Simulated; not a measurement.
# Timings for In12P12H30: PBE and PBE0

In12P12H30 has 54 atoms, and is taken here with a charge of −1 and with spin multiplicity 2. A run at the PBE0-D4/def2-SVP level (678 basis functions) needed 39 s, on one NVIDIA H100 GPU and 4 threads of an AMD EPYC 7R13 (Zen 3).

Neighbour distances: In–P 2.53 to 2.68 Å, In–H 1.74 to 1.75 Å, P–H 1.43 Å. Single points, run with an electronic-structure code. Settings: def2-SVP (678 functions); unrestricted; no search from other starts; density fitting; core potential. Each one ran with one NVIDIA H100 GPU and 4 threads of an AMD EPYC 7R13 (Zen 3).

| Method | Energy (hartree) | Wall time | Notes |
| --- | --- | --- | --- |
| PBE-D4 | −6393.26266 | 19 s | started from an earlier run |
| PBE0-D4 | −6393.66699 | 39 s |  |

No ratio is drawn from the two times, since the runs differ in settings. The highest filled level lies above zero in at least one run, where the extra charge is then held only by the finite basis.

The PBE0-D4 run was launched with `dft run in.yaml --threads 4 --pin off --events-out ev --progress --plain --max-ram 66560MiB --backend cuda --devices 0, --max-vram 37GiB`.

Each time is the wall time of a single run on a host shared with other jobs, which makes it rough. Other jobs may have used the GPU too. The times of the program are those of a development build of December 2026. Results belong to these settings; their convergence is not shown here.
